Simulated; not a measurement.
# What PBE and r²SCAN cost for Sc2SnS

The system is a crystal of composition Sc2SnS. A run at the r²SCAN level (4 atoms, 18×18×6 k mesh) took 1.9 min, on 1 thread of an Intel Xeon 6975P-C (Granite Rapids).

Cell: 4 atoms, space group P-6m2, edges of 3.549, 3.549 and 7.711 Å, angles of 90°, 90° and 120°, 21.02 Å³ per atom. Single points with forces and stress, computed with an electronic-structure code. Settings: no spin polarisation. Hardware for each run: 1 thread of an Intel Xeon 6975P-C (Granite Rapids).
- LDA (plane waves to 420 eV with PAW; 18×18×6 mesh; also bands on a path, DOS, Bader charges, populations and fields on a grid): 62 s; no gap, pressure −5.9 GPa, largest force 0.134 eV/Å
- PBE (plane waves to 420 eV with PAW; 6×6×2 mesh): 1.6 s; no gap, pressure −0.1 GPa, largest force 0.008 eV/Å
- r²SCAN (plane waves to 500 eV with PAW; 18×18×6 mesh; also bands on a path, DOS, Bader charges, populations and fields on a grid): 1.9 min; no gap, pressure −0.7 GPa, largest force 0.088 eV/Å

No ratio to PBE is drawn for r²SCAN, since the runs differ in settings.

The r²SCAN run was launched with `dft run input.yaml --threads 1 --pin off --max-ram 3072MiB --backend cpu --events-out ev --progress --plain --runs-dir out`.

Times are wall-clock times, each measured once on a shared host, where other jobs can slow it. The program was a development build of December 2026, and later builds may differ in speed. The results hold for the settings shown, and need not be converged.
